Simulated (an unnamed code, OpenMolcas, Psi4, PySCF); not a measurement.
Timings for GeClF: PBE, CCSD(T) and more

GeClF (SMILES [F][Ge][Cl]) has 3 atoms, and is taken here as neutral and with spin multiplicity 1. A run at the CCSD(T)/def2-TZVP level (116 basis functions) needed 69 s in PySCF, on 1 thread of an Intel Xeon at 2.7 GHz.

Neighbour distances: Ge–Cl 2.18 Å, Ge–F 1.75 Å. Single points, computed with PySCF 2.14.0.

Method    Basis                      Energy (hartree)  Correlation energy (hartree)  HOMO–LUMO gap (eV)  Dipole (D)  Wall time  Hardware                                               Notes
PBE       STO-3G (32 functions)      −2605.98514       –                             1.00                2.30        3.6 s      1 thread, Intel Xeon Platinum 8488C (Sapphire Rapids)
SVWN5     STO-3G (32 functions)      −2601.12966       –                             0.95                2.25        2.0 s      1 thread, Intel Xeon Platinum 8488C (Sapphire Rapids)
r²SCAN    STO-3G (32 functions)      −2606.70677       –                             1.94                2.31        5.4 s      1 thread, Intel Xeon Platinum 8488C (Sapphire Rapids)
HF        STO-3G (32 functions)      −2604.41517       –                             11.64               2.80        0.87 s     1 thread, Intel Xeon at 2.7 GHz
B3LYP     STO-3G (32 functions)      −2606.63619       –                             4.51                2.43        3.9 s      1 thread, Intel Xeon Platinum 8488C (Sapphire Rapids)
M06-2X    STO-3G (32 functions)      −2606.66198       –                             7.30                2.59        6.9 s      1 thread, Intel Xeon Platinum 8488C (Sapphire Rapids)
PBE0      STO-3G (32 functions)      −2606.24025       –                             5.12                2.46        3.9 s      1 thread, Intel Xeon Platinum 8488C (Sapphire Rapids)
B2PLYP    STO-3G (32 functions)      −2606.07528       –                             –                   –           5.7 s      1 thread, Intel Xeon Platinum 8488C (Sapphire Rapids)  15 frozen orbitals
MP2       STO-3G (32 functions)      −2604.47340       −0.05823                      –                   –           1.0 s      1 thread, Intel Xeon Platinum 8488C (Sapphire Rapids)  15 frozen orbitals
CISD      STO-3G (32 functions)      −2604.48553       −0.07036                      –                   –           1.3 s      1 thread, Intel Xeon Platinum 8488C (Sapphire Rapids)  15 frozen orbitals
CCSD(T)   STO-3G (32 functions)      −2604.49319       −0.07802                      –                   –           1.1 s      1 thread, Intel Xeon Platinum 8488C (Sapphire Rapids)  15 frozen orbitals
CCSD(T)   def2-TZVP (116 functions)  −2635.14770       −0.69967                      –                   –           69 s       1 thread, Intel Xeon at 2.7 GHz                        15 frozen orbitals
CCSDT     STO-3G (32 functions)      −2604.49382       −0.07864                      –                   –           4.5 s      1 thread, Intel Xeon Platinum 8488C (Sapphire Rapids)  15 frozen orbitals
CCSDT(Q)  STO-3G (32 functions)      −2604.49483       −0.07966                      –                   –           14 s       1 thread, Intel Xeon Platinum 8488C (Sapphire Rapids)  15 frozen orbitals

On like hardware and at like settings, PBE0/STO-3G took about 1.1 times as long as PBE/STO-3G, B2PLYP/STO-3G about 1.6 times and CCSDT(Q)/STO-3G about 3.7 times. No ratio to PBE/STO-3G is drawn for some of the others, because of different hardware or settings or a very short run. CCSDT(Q)/STO-3G lies 1.64 millihartree below CCSD(T)/STO-3G.

Another geometry was used too. Neighbour distances: Ge–Cl 2.20 Å, Ge–F 1.75 Å. Single points, run with the unnamed code. Settings: def2-SVP (64 functions). Each one ran with 1 thread of an Arm Neoverse V1.

Method   Energy (hartree)  Correlation energy (hartree)  Notes
BLYP     −2636.69466       –
r²SCAN   −2636.56348       –
HF       −2633.89174       –
ωB97M-V  −2636.48504       –
B2PLYP   −2636.04586       –                             15 frozen orbitals
MP2      −2634.41506       −0.52333                      15 frozen orbitals
RPA@PBE  −2634.62825       −0.78146                      15 frozen orbitals
CCSD(T)  −2634.43926       −0.54752                      15 frozen orbitals

MP2 gives 96 % of the correlation energy of CCSD(T).

Neighbour distances: Ge–Cl 2.18 Å, Ge–F 1.75 Å. Single points, run with Psi4 1.11. Settings: def2-TZVP (116 functions).

Method      Energy (hartree)  Correlation energy (hartree)  HOMO–LUMO gap (eV)  Dipole (D)  Notes
PBE         −2636.60010       –                             3.67                2.09
r²SCAN      −2637.10870       –                             4.01                2.11
HF          −2634.44803       –                             11.20               2.47
ωB97X-V     −2636.89288       –                             9.91                2.30
DSD-PBEP86  −2635.93470       –                             –                   –           15 frozen orbitals; density fitting for correlation
MP2         −2635.10771       −0.65967                      –                   –           15 frozen orbitals
MP3         −2635.11276       −0.66473                      –                   –           15 frozen orbitals
CCSD        −2635.12171       −0.67368                      –                   –           15 frozen orbitals

MP2 gives 98 % of the correlation energy of CCSD.

The geometry is the same as just above. Single points, computed with OpenMolcas 26.06. Settings: def2-TZVP (116 functions). Each one ran with 1 thread of an AMD EPYC 7R43 (Zen 3).

Method   Energy (hartree)  Correlation energy (hartree)  HOMO–LUMO gap (eV)  Dipole (D)  Notes
PBE      −2636.60010       –                             3.67                2.09        also forces
r²SCAN   −2637.10881       –                             4.01                2.11        also forces
HF       −2634.44803       –                             11.20               2.47        also forces
B3LYP    −2637.25345       –                             5.18                2.32        also forces
B2PLYP   −2636.64331       –                             –                   –           15 frozen orbitals
MP2      −2635.10771       −0.65967                      –                   –           15 frozen orbitals
CCSD(T)  −2635.14770       −0.69967                      –                   –           15 frozen orbitals; Cholesky decomposition

The CCSD(T)/def2-TZVP (PySCF) run was launched with:
    OMP_NUM_THREADS=1 python job.py

Each time is the wall time of a single run on a shared host, where other jobs can slow it. The unnamed code was a development build of December 2026. Results belong to these settings; their convergence is not shown here.
